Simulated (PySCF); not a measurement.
# How long does r²SCAN take for C16H16Lu?

C16H16Lu has 33 atoms, and is taken here with a charge of −1 and with spin multiplicity 1. A run at the r²SCAN level (337 basis functions) took 71 s in PySCF, on 8 threads of an Arm Neoverse V1, building on an earlier run. Every run below took under five minutes.

Neighbour distances: Lu–C 2.66 Å, C–C 1.42 Å, C–H 1.09 Å. Single points with forces, run with PySCF 2.14.0. Settings: Lu lcecp-1-SVP with ECP60, C def2-SVP, H def2-SVP (337 functions); density fitting; 14 f electrons in the core, outside the multiplicity; started from an earlier run. Each one ran with 8 threads of an Arm Neoverse V1.

| Method | Energy (hartree) | HOMO–LUMO gap (eV) | Wall time |
| --- | --- | --- | --- |
| BP86 | −659.00357 | 2.52 | 41 s |
| PBE | −658.15614 | 2.54 | 43 s |
| M06-L | −658.89774 | 2.75 | 83 s |
| r²SCAN | −658.61831 | 2.88 | 71 s |

No ratio to PBE is drawn for M06-L or r²SCAN, because of a start from an earlier run.

The r²SCAN run was launched with `OMP_NUM_THREADS=8 python run.py`.

Each time is the wall time of a single run on a host shared with other jobs, which makes it rough. The results hold for the settings shown, and need not be converged.
